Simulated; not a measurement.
# What r²SCAN and CCSD(T) cost for CH7BFN

CH7BFN (SMILES C[NH2+][BH2-]F) has 11 atoms, and is taken here as neutral and with spin multiplicity 1. A run at the CCSD(T)/def2-SVP level (91 basis functions) took 18 s, on 1 thread of an Intel Xeon at 2.5 GHz (Skylake/Cascade Lake). Every run below took under a minute.

Neighbour distances include: B–F 1.40 Å, C–N 1.48 Å, B–N 1.66 Å, N–H 1.03 Å. Single points, run with an electronic-structure code. Each run used 1 thread of an Intel Xeon at 2.5 GHz (Skylake/Cascade Lake).
- PBE0 (def2-TZVPD, 214 functions; also forces): 19 s; energy −221.66360 hartree, HOMO–LUMO gap 7.10 eV, dipole 5.54 D
- MP2 (def2-TZVPP, 222 functions; 4 frozen orbitals): 15 s; energy −221.43925 hartree, correlation energy −0.77707 hartree
- CCSD(T) (def2-SVP, 91 functions; 4 frozen orbitals): 18 s; energy −221.07662 hartree, correlation energy −0.67455 hartree

No ratio to PBE0/def2-TZVPD is drawn for MP2/def2-TZVPP or CCSD(T)/def2-SVP, since the runs differ in settings.

Another geometry was used too. Neighbour distances include: B–F 1.39 Å, C–N 1.46 Å, B–N 1.67 Å, N–H 1.02 Å. Single point, computed with an electronic-structure code. Settings: def2-SVP (91 functions); no search from other starts. r²SCAN-D4 took 4.2 s on 1 thread of an Intel Xeon at 2.5 GHz (Skylake/Cascade Lake). Result: energy −221.52829 hartree.

The CCSD(T)/def2-SVP run was launched with `dft run input.yaml --threads 1 --pin off --max-ram 2610MiB --events-out events.jsonl --progress --plain --runs-dir runs`.

Times are wall-clock times, each measured once on a shared host, where other jobs can slow it. The times of the program are those of a development build of December 2026. Unless noted, its times include a search for a lower state from other starts. Results belong to these settings; their convergence is not shown here.
